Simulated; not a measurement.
# C2H9NSi3 at 3 levels of theory: results, times and hardware

C2H9NSi3 (SMILES C[SiH](C#N)[SiH2][SiH3]) has 15 atoms, and is taken here as neutral and with spin multiplicity 1. A run at the CCSD(T)/def2-SVP level (141 basis functions) took 34 s, on 2 threads of an Arm Neoverse V2. Every run below took under a minute.

Neighbour distances include: Si–Si 2.36 Å, Si–C 1.87 to 1.88 Å, C–N 1.16 Å, Si–H 1.49 to 1.50 Å. Single points, computed with an electronic-structure code. Each run used 2 threads of an Arm Neoverse V2.
- MP2 (def2-TZVPP, 345 functions; 18 frozen orbitals): 18 s; energy −1003.20366 hartree, correlation energy −0.88602 hartree
- CCSD(T) (def2-SVP, 141 functions; 18 frozen orbitals): 34 s; energy −1002.68189 hartree, correlation energy −0.82623 hartree

No ratio is drawn from the two times, since the runs differ in settings.

Another geometry was used too. Neighbour distances include: Si–Si 2.31 to 2.33 Å, Si–C 1.87 to 1.90 Å, C–N 1.15 Å, Si–H 1.46 to 1.48 Å. Single point, run with an electronic-structure code. Settings: def2-SVP (141 functions); no search from other starts. r²SCAN-D4 took 3.9 s on 2 threads of an Arm Neoverse V2. Result: energy −1004.31375 hartree, HOMO–LUMO gap 6.31 eV.

The CCSD(T)/def2-SVP run was launched with `dft run input.yaml --threads 2 --pin off --max-ram 5220MiB --events-out events.jsonl --progress --plain --runs-dir runs`.

Times are wall-clock times, each measured once on a shared host, where other jobs can slow it. The times of the program are those of a development build of December 2026. Unless noted, its times include a search for a lower state from other starts. Results belong to these settings; their convergence is not shown here.
